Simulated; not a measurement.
SnSi11O23 at 4 levels of theory: results, times and hardware

The system is a supercell of composition SnSi11O23 with a charge of +2 per cell. A run at the HSE06 level (35 atoms, 1×1×1 shifted k mesh) needed 27 s, on 8 threads of an Arm Neoverse V2.

Cell: 35 atoms, edges of 7.454, 7.454 and 10.042 Å, angles of 70.3°, 70.3° and 71.4°, 13.75 Å³ per atom. Single points with forces, computed with an electronic-structure code. Settings: no spin polarisation. Each one ran with 8 threads of an Arm Neoverse V2.

Method  Basis                         k mesh         Gap (eV)  Largest force (eV/Å)  Wall time
LDA     PAW (an earlier set), 420 eV  1×1×1 shifted  3.32      0.582                 2.4 s
PBE     PAW (an earlier set), 420 eV  2×2×2 shifted  3.47      0.030                 7.0 s
r²SCAN  PAW (an earlier set), 500 eV  1×1×1 shifted  4.06      0.594                 6.5 s
HSE06   PAW (an earlier set), 420 eV  1×1×1 shifted  5.25      0.829                 27 s

No ratio to PBE is drawn for r²SCAN or HSE06, since the runs differ in settings. From LDA to HSE06 the gap goes from 3.32 to 5.25 eV.

The HSE06 run was launched with:
    dft run input.yaml --threads 8 --pin off --max-ram 19783MiB --backend cpu --events-out ev --progress --plain --runs-dir out

Times are wall-clock times, each measured once on a host shared with other jobs, which makes it rough. The program was a development build of December 2026, and later builds may differ in speed. Gaps lie between the cell's highest filled and lowest empty level on the k mesh. The 1×1×1 mesh is coarse, and a denser one would cost more. Results belong to these settings; their convergence is not shown here.
